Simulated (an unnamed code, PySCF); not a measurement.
# How long does CCSD(T) take for C2Cl3F3?

C2Cl3F3 (SMILES FC(F)(Cl)C(F)(Cl)Cl) has 8 atoms, and is taken here as neutral and with spin multiplicity 1. A run at the CCSD(T)/def2-TZVPP level (281 basis functions) needed 5.5 s in the unnamed code, on one NVIDIA H100 GPU and 2 threads of an AMD EPYC 7R13 (Zen 3).

Neighbour distances: C–Cl 1.75 to 1.76 Å, C–F 1.33 to 1.34 Å, C–C 1.56 Å. Single points, run with the unnamed code. Each one ran with one NVIDIA H100 GPU and 2 threads of an AMD EPYC 7R13 (Zen 3).

| Method | Basis | Energy (hartree) | Correlation energy (hartree) | HOMO–LUMO gap (eV) | Dipole (D) | Wall time | Notes |
| --- | --- | --- | --- | --- | --- | --- | --- |
| BLYP-D4 | def2-TZVPP (281 functions) | −1756.49643 | – | 5.94 | – | 8.0 s |  |
| revPBE-D4 | def2-TZVPP (281 functions) | −1756.18589 | – | 6.03 | – | 3.5 s |  |
| B97M-V | def2-TZVPP (281 functions) | −1756.06962 | – | 6.80 | – | 6.5 s |  |
| r²SCAN-D4 | def2-TZVPP (281 functions) | −1756.28660 | – | 6.55 | 0.37 | 4.2 s | also forces |
| BHLYP-D4 | def2-TZVPP (281 functions) | −1756.37931 | – | 11.13 | – | 2.6 s |  |
| HSE06-D4 | def2-TZVPP (281 functions) | −1755.68046 | – | 7.79 | – | 5.5 s |  |
| PBE0-D4 | def2-TZVPP (281 functions) | −1755.71934 | – | 8.58 | – | 4.9 s |  |
| B2PLYP | def2-TZVPP (281 functions) | −1755.91911 | – | – | – | 3.1 s | 20 frozen orbitals |
| MP2 | def2-QZVPP (495 functions) | −1754.55563 | −1.78467 | – | – | 4.3 s | 20 frozen orbitals |
| RPA@PBE | def2-TZVPP (281 functions) | −1755.12013 | −2.50829 | – | – | 6.5 s | 20 frozen orbitals |
| CCSD(T) | def2-TZVPP (281 functions) | −1754.45747 | −1.74025 | – | – | 5.5 s | 20 frozen orbitals |

No ratio to BLYP-D4/def2-TZVPP is drawn for the higher levels, because of different settings or a GPU on a shared host. A busy host probably lengthened several of these runs.

Another geometry was used too. Neighbour distances: C–Cl 1.77 to 1.78 Å, C–F 1.34 to 1.35 Å, C–C 1.57 Å. Single points, computed with PySCF 2.14.0. Settings: density fitting. Each one ran with 4 threads of an Arm Neoverse V2.

| Method | Basis | Energy (hartree) | Correlation energy (hartree) | HOMO–LUMO gap (eV) | Dipole (D) | Notes |
| --- | --- | --- | --- | --- | --- | --- |
| PBE-D4 | def2-TZVPP (281 functions) | −1755.61800 | – | 5.83 | 0.37 |  |
| r²SCAN-D4 | def2-TZVPP (281 functions) | −1756.28711 | – | 6.36 | 0.37 |  |
| B3LYP-D4 | def2-TZVPP (281 functions) | −1756.58128 | – | 7.84 | 0.48 |  |
| B2PLYP | def2-TZVPP (281 functions) | −1755.91918 | – | – | – | 20 frozen orbitals |
| MP2 | cc-pVTZ (252 functions) | −1754.35366 | −1.63564 | – | – | 20 frozen orbitals |

The CCSD(T)/def2-TZVPP run was launched with `dft run in.yaml --threads 2 --pin off --events-out ev --progress --plain --max-ram 32768MiB --backend cuda --devices 0, --max-vram 18GiB`.

Each time is the wall time of a single run on a host shared with other jobs, which makes it rough. Other jobs may have used the GPU too. The unnamed code was a development build of December 2026, and later builds may differ in speed. Unless noted, its times include a search for a lower state from other starts. Results belong to these settings; their convergence is not shown here.
